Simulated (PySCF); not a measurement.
# How long does PBE0 take for C7H9N?

C7H9N (SMILES C#CC1CCCC=N1) has 17 atoms, and is taken here as neutral and with spin multiplicity 1. A TDDFT calculation at the PBE0/def2-SVPD level (232 basis functions) needed 32 s in PySCF, on 1 thread of an Arm Neoverse V2. Every run below took under a minute.

Neighbour distances: C–N 1.25 to 1.45 Å, C–C 1.20 to 1.54 Å, C–H 1.05 to 1.10 Å. TDDFT calculations with polarisability, run with PySCF 2.14.0 (with in-house routines). Settings: density fitting. Each one ran with 1 thread of an Arm Neoverse V2.

| Method | Basis | Lowest singlet excitation (eV) | HOMO–LUMO gap (eV) | Wall time | Notes |
| --- | --- | --- | --- | --- | --- |
| BP86 | 6-31G (90 functions) | 4.56 | 4.14 | 13 s | 1 singlet; Tamm–Dancoff |
| KT2 | def2-SVPD (232 functions) | 4.63 | 4.40 | 35 s | 1 singlet; Tamm–Dancoff |
| PBE0 | def2-SVPD (232 functions) | 4.86 | 6.73 | 32 s | 6 singlets and 2 triplets |

No ratio to BP86/6-31G is drawn for PBE0/def2-SVPD, since the runs differ in settings.

Each time is the wall time of a single run on a shared host, where other jobs can slow it. The results hold for the settings shown, and need not be converged.
